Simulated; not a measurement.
# Timings for CH6B3F: RPBE and PBE0-DH

CH6B3F (SMILES BCB(B)F) has 11 atoms, and is taken here as neutral and with spin multiplicity 3, which need not be its ground state. A run at the PBE0-DH/6-31G level (57 basis functions) needed 10 s, on 2 threads of an Arm Neoverse V1. Every run below took under a minute.

Neighbour distances include: B–F 1.34 Å, B–C 1.55 to 1.58 Å, B–B 1.68 Å, C–H 1.09 to 1.10 Å. Single point with forces, computed with an electronic-structure code. Settings: def2-TZVP (191 functions); unrestricted. RPBE took 11 s on 2 threads of an Arm Neoverse V1. Result: energy −216.06440 hartree, dipole 2.03 D.

Another geometry was used too. Neighbour distances include: B–F 1.36 Å, B–C 1.39 to 1.61 Å, B–B 1.61 Å, C–H 1.07 to 1.15 Å. The geometry need not be a minimum. Single point, run with an electronic-structure code. Settings: 6-31G (57 functions); unrestricted. PBE0-DH (5 frozen orbitals) took 10 s on 2 threads of an Arm Neoverse V1. Result: energy −215.50452 hartree.

The PBE0-DH/6-31G run was launched with `dft run in.yaml --threads 2 --pin off --events-out ev --progress --plain --max-ram 4352MiB`.

Times are wall-clock times, each measured once on a shared host, where other jobs can slow it. The program was a development build of December 2026, and later builds may differ in speed. Unless noted, its times include a search for a lower state from other starts. Results belong to these settings; their convergence is not shown here.
